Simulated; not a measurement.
CMgSeZn at 2 levels of theory: results, times and hardware

CMgSeZn has 4 atoms, and is taken here as neutral and with spin multiplicity 1. A run at the CCSD(T)/def2-TZVP level (159 basis functions) took 1.9 min, on 2 threads of an Arm Neoverse V2.

Neighbour distances: Zn–Se 2.88 Å, Mg–Zn 2.80 Å, C–Se 1.73 Å, Mg–C 2.30 Å. Single points, computed with an electronic-structure code. Hardware for each run: 2 threads of an Arm Neoverse V2.

Method   Basis                       Energy (hartree)  Correlation energy (hartree)  HOMO–LUMO gap (eV)  Dipole (D)  Wall time  Notes
PBE0     def2-TZVPD (180 functions)  −4418.37311       –                             2.73                1.92        7.5 s      also forces
CCSD(T)  def2-TZVP (159 functions)   −4416.29036       −1.27057                      –                   –           1.9 min    16 frozen orbitals

No ratio is drawn from the two times, since the runs differ in settings.

The CCSD(T)/def2-TZVP run was launched with:
    dft run input.yaml --threads 2 --pin off --max-ram 4350MiB --events-out events.jsonl --progress --plain --runs-dir runs

Times are wall-clock times, each measured once on a shared host, where other jobs can slow it. The times of the program are those of a development build of December 2026. Unless noted, its times include a search for a lower state from other starts. Results belong to these settings; their convergence is not shown here.
